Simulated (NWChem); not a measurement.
The cost of calculations on C3H6N

C3H6N (SMILES C[CH]C=N) has 10 atoms, and is taken here as neutral and with spin multiplicity 2. A run at the MP2/6-31G* level (68 basis functions) finished in 17 s in NWChem, on 1 thread of an AMD EPYC 9R45 (Zen 5). Every run below took under five minutes.

Neighbour distances: C–N 1.30 Å, C–C 1.39 to 1.48 Å, N–H 1.02 Å, C–H 1.08 to 1.09 Å. Single points with forces, computed with NWChem 7.3.0. Settings: unrestricted.

Method  Basis                      Energy (hartree)  Correlation energy (hartree)  Dipole (D)  Wall time  Hardware                         Notes
HF      6-311+G** (124 functions)  −171.55084        –                             2.75        43 s       1 thread, AMD EPYC 9R45 (Zen 5)
PBE0    def2-SVP (86 functions)    −172.28228        –                             2.79        64 s       1 thread, AMD EPYC 9R14 (Zen 4)
MP2     6-31G* (68 functions)      −171.99840        −0.49636                      –           17 s       1 thread, AMD EPYC 9R45 (Zen 5)  4 frozen orbitals

No ratio to HF/6-311+G** is drawn for PBE0/def2-SVP or MP2/6-31G*, since the runs differ in hardware or settings. ⟨S²⟩ of the unrestricted determinant reaches 0.95, against 0.75 for a pure spin state.

The MP2/6-31G* run was launched with:
    nwchem c3h6n.nw > c3h6n.out

Times are wall-clock times, each measured once on a host shared with other jobs, which makes it rough. The results hold for the settings shown, and need not be converged.
